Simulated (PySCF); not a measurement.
MoSiNH4F5: results and run times by method

MoSiNH4F5 has 12 atoms, and is taken here as neutral and with spin multiplicity 1. A run at the CCSD(T)/def2-SVP level (153 basis functions) finished in 10 min in PySCF, on 8 threads of an Arm Neoverse N1.

Neighbour distances include: Mo–Si 3.31 Å, Mo–F 1.84 to 1.85 Å, Mo–N 1.91 Å, Si–N 1.78 Å. Single points, run with PySCF 2.14.0. Settings: density fitting; core potential. Each one ran with 8 threads of an Arm Neoverse N1.

Method     Basis                       Energy (hartree)  Correlation energy (hartree)  HOMO–LUMO gap (eV)  Dipole (D)  Wall time  Notes
PBE-D4     def2-TZVPP (340 functions)  −913.95225        –                             2.69                3.66        37 s
SVWN5      def2-TZVPP (340 functions)  −909.73920        –                             2.61                3.84        27 s
r²SCAN-D4  def2-TZVPP (340 functions)  −914.38187        –                             2.96                3.81        71 s
B3LYP-D4   def2-TZVPP (340 functions)  −914.63195        –                             4.26                4.05        35 s
PBE0-D4    def2-TZVPP (340 functions)  −913.89060        –                             4.69                4.04        35 s
ωB97M-V    def2-TZVPP (340 functions)  −914.29286        –                             9.04                3.96        2.0 min
PBE-QIDH   def2-TZVPP (340 functions)  −913.64112        –                             –                   –           39 s       12 frozen orbitals
MP2        def2-TZVPP (340 functions)  −912.97500        −2.16186                      –                   –           18 s       12 frozen orbitals
CCSD(T)    def2-SVP (153 functions)    −911.64026        −1.68070                      –                   –           10 min     12 frozen orbitals

At the same numerical settings on the same kind of machine, PBE0-D4/def2-TZVPP took about as long as PBE-D4/def2-TZVPP, PBE-QIDH/def2-TZVPP about 1.1 times as long and MP2/def2-TZVPP about 0.48 times as long. A ratio under one can come from fewer iterations or a quieter host. No ratio to PBE-D4/def2-TZVPP is drawn for ωB97M-V/def2-TZVPP or CCSD(T)/def2-SVP, because of different settings or possibly different loads on the hosts.

The CCSD(T)/def2-SVP run was launched with:
    python input.py

Times are wall-clock times, each measured once on a host shared with other jobs, which makes it rough. Results belong to these settings; their convergence is not shown here.
